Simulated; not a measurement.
What HF and r²SCAN cost for CH2FInO

CH2FInO has 6 atoms, and is taken here as neutral and with spin multiplicity 1. A run at the r²SCAN-D4/def2-SVP level (78 basis functions) needed 1.1 s, on 1 thread of an Intel Xeon 6975P-C (Granite Rapids). Every run below took under ten seconds.

Neighbour distances: In–F 2.05 Å, In–C 2.64 Å, C–O 1.12 Å. No bond of normal length joins CFInO, H and H, which come within 0.81 Å. Single points, computed with an electronic-structure code. Hardware for each run: 1 thread of an Intel Xeon 6975P-C (Granite Rapids).

Method     Basis                    Energy (hartree)  HOMO–LUMO gap (eV)  Wall time  Notes
r²SCAN-D4  def2-SVP (78 functions)  −404.29824        3.59                1.1 s      no search from other starts; core potential
HF         STO-3G (44 functions)    −5893.19856       –                   0.40 s

No cost ratio is given, since the runs differ in settings.

The r²SCAN-D4/def2-SVP run was launched with:
    dft run input.yaml --threads 1 --pin off --max-ram 2610MiB --events-out events.jsonl --progress --plain --runs-dir runs

Each time is the wall time of a single run on a host shared with other jobs, which makes it rough. The program was a development build of December 2026, and later builds may differ in speed. Unless noted, its times include a search for a lower state from other starts. Results belong to these settings; their convergence is not shown here.
